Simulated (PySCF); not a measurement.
# BSi4H11O2: results and run times by method

BSi4H11O2 (SMILES OB(O)[SiH2][SiH2][SiH2][SiH3]) has 18 atoms, and is taken here as neutral and with spin multiplicity 1. An NMR calculation at the PBE0/pcSseg-1 level (202 basis functions) took 44 s in PySCF, on 1 thread of an Arm Neoverse V1. Every run below took under a minute.

Neighbour distances include: Si–Si 2.34 to 2.35 Å, B–Si 2.03 Å, B–O 1.36 Å, Si–H 1.50 Å. NMR calculations, run with PySCF 2.14.0 (with in-house routines). Settings: pcSseg-1 (202 functions); density fitting. Each run used 1 thread of an Arm Neoverse V1.

| Method | Mean H shielding (ppm) | HOMO–LUMO gap (eV) | Wall time | Notes |
| --- | --- | --- | --- | --- |
| PBE0 | 27.75 | 7.29 | 44 s | also field gradients |
| ωB97X-D | 27.92 | 10.78 | 54 s |  |

No ratio is drawn from the two times, since the runs differ in settings.

Times are wall-clock times, each measured once on a host shared with other jobs, which makes it rough. Results belong to these settings; their convergence is not shown here.
